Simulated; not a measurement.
# Timings for C3H6BBrO: r²SCAN, CCSD(T) and more

C3H6BBrO (SMILES C=CCOBBr) has 12 atoms, and is taken here as neutral and with spin multiplicity 1. A run at the CCSD(T)/def2-SVP level (132 basis functions) took 24 s, on 4 threads of an Arm Neoverse V1. Every run below took under a minute.

Neighbour distances include: B–Br 1.95 Å, C–O 1.43 Å, B–O 1.33 Å, C–C 1.33 to 1.50 Å. Single points, computed with an electronic-structure code. Hardware for each run: 4 threads of an Arm Neoverse V1.
- MP2 (def2-TZVPP, 287 functions; 14 frozen orbitals): 6.9 s; energy −2790.30001 hartree, correlation energy −1.09948 hartree
- CCSD(T) (def2-SVP, 132 functions; 14 frozen orbitals): 24 s; energy −2789.61566 hartree, correlation energy −0.97641 hartree

No ratio is drawn from the two times, since the runs differ in settings.

Another geometry was used too. Neighbour distances include: B–Br 1.90 Å, C–O 1.42 Å, B–O 1.31 Å, C–C 1.32 to 1.50 Å. Single point, run with an electronic-structure code. Settings: def2-SVP (132 functions); no search from other starts. r²SCAN-D4 took 1.8 s on 4 threads of an Arm Neoverse V1. Result: energy −2791.59567 hartree.

The CCSD(T)/def2-SVP run was launched with `dft run input.yaml --threads 4 --pin off --max-ram 7830MiB --events-out events.jsonl --progress --plain --runs-dir runs`.

Times are wall-clock times, each measured once on a host shared with other jobs, which makes it rough. The times of the program are those of a development build of December 2026. Unless noted, its times include a search for a lower state from other starts. The results hold for the settings shown, and need not be converged.
